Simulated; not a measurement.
Ba3Se2: results and run times by method

Ba3Se2 has 5 atoms, and is taken here as neutral and with spin multiplicity 1. A run at the CCSD(T)/def2-SVP level (154 basis functions) needed 99 s, on 4 threads of an Arm Neoverse V2, building on an earlier run.

Neighbour distances: Ba–Ba 4.18 to 4.45 Å, Ba–Se 2.91 to 3.08 Å. Single points, run with an electronic-structure code. Settings: no search from other starts; core potential; started from an earlier run. Each one ran with 4 threads of an Arm Neoverse V2.

Method     Basis                      Energy (hartree)  Correlation energy (hartree)  HOMO–LUMO gap (eV)  Dipole (D)  Wall time  Notes
BLYP-D4    def2-TZVP (216 functions)  −4879.81950       –                             0.81                –           6.5 s
PBE-D4     def2-TZVP (216 functions)  −4879.16059       –                             0.84                2.45        5.5 s      also forces
r²SCAN-D4  def2-TZVP (216 functions)  −4879.82737       –                             0.93                –           12 s
HF         def2-TZVP (216 functions)  −4875.27699       –                             3.51                –           5.5 s
LC-ωPBE    def2-TZVP (216 functions)  −4879.19760       –                             3.93                –           6.5 s
PBE0-D4    def2-TZVP (216 functions)  −4879.25189       –                             1.65                –           7.0 s
MP2        def2-TZVP (216 functions)  −4876.32827       −1.05124                      –                   –           7.5 s      18 frozen orbitals
CCSD(T)    def2-SVP (154 functions)   −4875.48655       −0.88038                      –                   –           99 s       18 frozen orbitals

No ratio to PBE-D4/def2-TZVP is drawn for the higher levels, since the runs differ in settings.

The CCSD(T)/def2-SVP run was launched with:
    dft run in.yaml --threads 4 --pin off --events-out ev --progress --plain --max-ram 4787MiB

Times are wall-clock times, each measured once on a shared host, where other jobs can slow it. The program was a development build of December 2026, and later builds may differ in speed. Results belong to these settings; their convergence is not shown here.
